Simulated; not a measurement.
CH6B2Zn at 2 levels of theory: results, times and hardware

CH6B2Zn has 10 atoms, and is taken here as neutral and with spin multiplicity 1. A run at the r²SCAN-D4/def2-SVP level (103 basis functions) finished in 2.2 s, on 2 threads of an Arm Neoverse V1.

Neighbour distances include: Zn–B 2.09 to 2.39 Å, B–C 1.55 to 1.58 Å, Zn–H 1.57 Å, C–H 1.09 Å. Single points, computed with an electronic-structure code. Each one ran with 2 threads of an Arm Neoverse V1.

Method     Basis                     Energy (hartree)  Wall time  Notes
r²SCAN-D4  def2-SVP (103 functions)  −1870.33724       2.2 s      no search from other starts
HF         STO-3G (39 functions)     −1846.78223       1.4 s

No cost ratio is given, since the runs differ in settings.

The r²SCAN-D4/def2-SVP run was launched with:
    dft run input.yaml --threads 2 --pin off --max-ram 4350MiB --events-out events.jsonl --progress --plain --runs-dir runs

Each time is the wall time of a single run on a shared host, where other jobs can slow it. The times of the program are those of a development build of December 2026. Unless noted, its times include a search for a lower state from other starts. Results belong to these settings; their convergence is not shown here.
